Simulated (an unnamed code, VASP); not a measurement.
# YSi23O48 at 3 levels of theory: results, times and hardware

The system is a supercell of composition YSi23O48 with a charge of −1 per cell. A run at the HSE06 level (72 atoms, 1×1×1 k mesh) finished in 26 s in the unnamed code, on 8 threads of an Intel Xeon 6975P-C (Granite Rapids), building on an earlier run.

Cell: 72 atoms, edges of 10.042, 10.042 and 11.019 Å, angles of 90°, 90° and 120°, 13.36 Å³ per atom. Single points with forces, computed with the unnamed code. Settings: a 1×1×1 k mesh; no spin polarisation. Each run used 8 threads of an Intel Xeon 6975P-C (Granite Rapids).

| Method | Basis | Gap (eV) | Largest force (eV/Å) | Wall time | Notes |
| --- | --- | --- | --- | --- | --- |
| PBE | PAW (an earlier set), 420 eV | 5.06 | 0.012 | 1.7 s | started from an earlier run |
| r²SCAN | PAW (an earlier set), 500 eV | 5.67 | 0.511 | 6.0 s |  |
| HSE06 | PAW (an earlier set), 420 eV | 6.82 | 0.584 | 26 s | started from an earlier run; also populations and analysis of states |

No ratio to PBE is drawn for r²SCAN or HSE06, since the runs differ in settings. The gap is 1.76 eV wider with HSE06 than with PBE.

The cell is the same as above. Single points with forces and stress, computed with VASP 6.6.1. Settings: a 1×1×1 k mesh; no spin polarisation.

| Method | Basis | Largest force (eV/Å) | Hardware | Notes |
| --- | --- | --- | --- | --- |
| r²SCAN | PAW (O, Si, Y_sv), 580 eV | 0.428 | 1 MPI rank, AMD EPYC (Zen 5) |  |
| HSE06 | PAW (O, Si, Y_sv), 520 eV | 0.520 | 1 × NVIDIA H100 + 4 MPI ranks, AMD EPYC 7R13 (Zen 3) | PRECFOCK = Fast; also fields on a grid |

The HSE06 (unnamed code) run was launched with `dft run input.yaml --threads 8 --pin off --max-ram 18841MiB --backend cpu --events-out ev --progress --plain --runs-dir out`.

Times are wall-clock times, each measured once on a shared host, where other jobs can slow it. The times of the unnamed code are those of a development build of December 2026. Gaps lie between the cell's highest filled and lowest empty level on the k mesh. The 1×1×1 mesh is coarse, and a denser one would cost more. The results hold for the settings shown, and need not be converged.
